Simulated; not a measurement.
# GaPH2F2: results and run times by method

GaPH2F2 (SMILES [F][Ga]([F])[PH2]) has 6 atoms, and is taken here as neutral and with spin multiplicity 1. A run at the CCSD(T)/def2-TZVP level (159 basis functions) took 56 s, on 2 threads of an Arm Neoverse V2.

Neighbour distances: Ga–P 2.31 Å, Ga–F 1.75 Å, P–H 1.43 Å. Single points, computed with an electronic-structure code. Each one ran with 2 threads of an Arm Neoverse V2.
- PBE0 (def2-TZVPD, 195 functions; also forces): 6.9 s; energy −2466.72697 hartree, HOMO–LUMO gap 6.94 eV, dipole 3.24 D
- CCSD(T) (def2-TZVP, 159 functions; 16 frozen orbitals): 56 s; energy −2465.14916 hartree, correlation energy −0.91476 hartree

No cost ratio is given, since the runs differ in settings.

Another geometry was used too. Neighbour distances: Ga–P 2.35 Å, Ga–F 1.77 to 1.78 Å, P–H 1.41 Å. Single point, run with an electronic-structure code. Settings: def2-SVP (88 functions); no search from other starts. r²SCAN-D4 took 1.7 s on 2 threads of an Arm Neoverse V2. Result: energy −2466.56008 hartree, HOMO–LUMO gap 5.47 eV.

The CCSD(T)/def2-TZVP run was launched with `dft run input.yaml --threads 2 --pin off --max-ram 4350MiB --events-out events.jsonl --progress --plain --runs-dir runs`.

Times are wall-clock times, each measured once on a host shared with other jobs, which makes it rough. The program was a development build of December 2026, and later builds may differ in speed. Unless noted, its times include a search for a lower state from other starts. The results hold for the settings shown, and need not be converged.
